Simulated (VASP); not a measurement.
# BeOs3 at 2 levels of theory: results, times and hardware

The system is a crystal of composition BeOs3. A run at the r²SCAN level (4 atoms, 12×12×12 k mesh) finished in 2.2 min in VASP, with 1 MPI rank on an Intel Xeon Platinum 8559C (Emerald Rapids). Every run below took under five minutes.

Cell: 4 atoms, space group Pm-3m, edges of 3.769 Å, angles of 90°, 13.38 Å³ per atom. Single points with fields on a grid, run with VASP 6.6.1. Settings: a 12×12×12 k mesh; no spin polarisation.

| Method | Basis | Gap (eV) | Pressure (GPa) | Wall time | Hardware |
| --- | --- | --- | --- | --- | --- |
| PBE | PAW (Be, Os), 520 eV | none | 0.1 | 54 s | 1 MPI rank, Intel Xeon 6975P-C (Granite Rapids) |
| r²SCAN | PAW (Be, Os), 660 eV | none | −4.7 | 2.2 min | 1 MPI rank, Intel Xeon Platinum 8559C (Emerald Rapids) |

No ratio is drawn from the two times, since the runs differ in hardware and settings. The time of r²SCAN includes a first step with PBE, which took 31 s.

Each step of the r²SCAN run was launched with `mpirun -np 1 vasp_std > vasp.out`.

Times are wall-clock times, each measured once on a host shared with other jobs, which makes it rough. Results belong to these settings; their convergence is not shown here.
